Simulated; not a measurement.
# The cost of calculations on PI2

The system is a crystal of composition PI2. A relaxation of cell and atoms at the r²SCAN+rVV10 level (6 atoms, 4×4×4 k mesh) finished in 76 s, on 2 threads of an Arm Neoverse V2. Every run below took under five minutes.

Starting cell: 6 atoms, space group I4_1/amd, edges of 5.679, 5.679 and 6.942 Å, angles of 114.1°, 114.1° and 90°, 30.44 Å³ per atom. Relaxation of cell and atoms, computed with an electronic-structure code. Settings: plane waves to 500 eV with PAW; a 4×4×4 k mesh; no spin polarisation. r²SCAN+rVV10 took 76 s on 2 threads of an Arm Neoverse V2. Result: relaxed volume 31.23 Å³/atom, no gap.

Starting cell: 6 atoms, space group P1, edges of 5.682, 5.653 and 7.004 Å, angles of 114.7°, 112.4° and 90.3°, 30.88 Å³ per atom. Relaxation of cell and atoms, run with an electronic-structure code. Further output: fields on a grid. Settings: plane waves to 420 eV with PAW; a 4×4×4 k mesh; no spin polarisation. PBEsol took 85 s on 2 threads of an Arm Neoverse V2. Result: relaxed volume 30.39 Å³/atom, no gap.

The r²SCAN+rVV10 run was launched with `dft run input.yaml --threads 2 --pin off --max-ram 2211MiB --backend cpu --events-out ev --progress --plain --runs-dir out`.

Times are wall-clock times, each measured once on a shared host, where other jobs can slow it. The program was a development build of December 2026, and later builds may differ in speed. Results belong to these settings; their convergence is not shown here.
